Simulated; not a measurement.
What r²SCAN and HSE06 cost for Ga2Ge62

The system is a supercell of composition Ga2Ge62. A run at the HSE06 level (64 atoms, 1×1×1 shifted k mesh) took 40 s, on one NVIDIA GB200 GPU and 8 threads of an Arm Neoverse V2.

Starting cell: 64 atoms, edges of 11.349 Å, angles of 90°, 22.84 Å³ per atom. Relaxation of the atoms and part of the cell, computed with an electronic-structure code. Settings: plane waves to 500 eV with PAW; a 2×2×2 shifted k mesh; no spin polarisation. r²SCAN took 30 min on 8 threads of an Intel Xeon at 2.5 GHz (Skylake/Cascade Lake). Result: relaxed volume 22.86 Å³/atom, no gap.

Another structure of this composition: 64 atoms, edges of 11.351 Å, angles of 90°, 22.85 Å³ per atom. Single point with forces, populations and analysis of states, computed with an electronic-structure code. Settings: plane waves to 420 eV with PAW; a 1×1×1 shifted k mesh; no spin polarisation; symmetry off. HSE06 took 40 s on one NVIDIA GB200 GPU and 8 threads of an Arm Neoverse V2. Result: largest force 0.159 eV/Å.

At one k point in this cell, the results of HSE06 may be off.

The HSE06 run was launched with:
    dft run in.yaml --threads 8 --pin off --max-ram 118750MiB --runs-dir r --events-out ev --progress --plain --backend cuda --devices 0, --max-vram 170GiB

Times are wall-clock times, each measured once on a host shared with other jobs, which makes it rough. Other jobs may have used the GPU too. The program was a development build of December 2026, and later builds may differ in speed. Results belong to these settings; their convergence is not shown here.
